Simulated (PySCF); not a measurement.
# C5H10F2: results and run times by method

C5H10F2 (SMILES CCC(F)(F)CC) has 17 atoms, and is taken here as neutral and with spin multiplicity 1. An NMR calculation at the PBE0/pcSseg-2 level (392 basis functions) finished in 3.1 min in PySCF, on 2 threads of an Intel Xeon at 2.5 GHz. Every run below took under five minutes.

Neighbour distances: C–F 1.37 Å, C–C 1.51 to 1.52 Å, C–H 1.09 Å. NMR calculations, run with PySCF 2.14.0 (with in-house routines). Settings: pcSseg-2 (392 functions); density fitting. Hardware for each run: 2 threads of an Intel Xeon at 2.5 GHz.
- KT3: 3.2 min; mean C shielding 139.4 ppm, mean H shielding 30.28 ppm, HOMO–LUMO gap 7.30 eV
- B97-2: 2.4 min; mean C shielding 141.7 ppm, mean H shielding 30.31 ppm, HOMO–LUMO gap 9.37 eV
- PBE0 (also field gradients): 3.1 min; mean C shielding 142.4 ppm, mean H shielding 30.21 ppm, HOMO–LUMO gap 9.61 eV
- ωB97X-D: 3.2 min; mean C shielding 142.3 ppm, mean H shielding 30.32 ppm, HOMO–LUMO gap 13.22 eV

At the same numerical settings on the same kind of machine, ωB97X-D took about as long as KT3. No ratio to KT3 is drawn for PBE0, since the runs differ in settings.

Each time is the wall time of a single run on a host shared with other jobs, which makes it rough. The results hold for the settings shown, and need not be converged.
